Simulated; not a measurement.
# Zr3H2O7: results and run times by method

Zr3H2O7 has 12 atoms, and is taken here with a charge of −1 and with spin multiplicity 2. A run at the PBE0-D4/def2-SVP level (201 basis functions) took 27 s, on 4 threads of an Arm Neoverse V1. Every run below took under a minute.

Neighbour distances include: Zr–Zr 3.05 to 3.17 Å, Zr–O 1.75 to 2.29 Å, O–O 1.48 Å, Zr–H 1.91 Å. Single points, run with an electronic-structure code. Settings: def2-SVP (201 functions); unrestricted; no search from other starts; core potential. Each one ran with 4 threads of an Arm Neoverse V1.
- PBE-D4 (started from an earlier run): 12 s; energy −668.60158 hartree
- B97M-V (started from an earlier run): 54 s; energy −668.92022 hartree
- PBE0-D4: 27 s; energy −668.46620 hartree

No ratio to PBE-D4 is drawn for B97M-V or PBE0-D4, because of different settings or a start from an earlier run. The highest filled level lies above zero in at least one run, where the extra charge is then held only by the finite basis.

The PBE0-D4 run was launched with `dft run in.yaml --threads 4 --pin off --events-out ev --progress --plain --max-ram 4787MiB`.

Each time is the wall time of a single run on a host shared with other jobs, which makes it rough. The times of the program are those of a development build of December 2026. The results hold for the settings shown, and need not be converged.
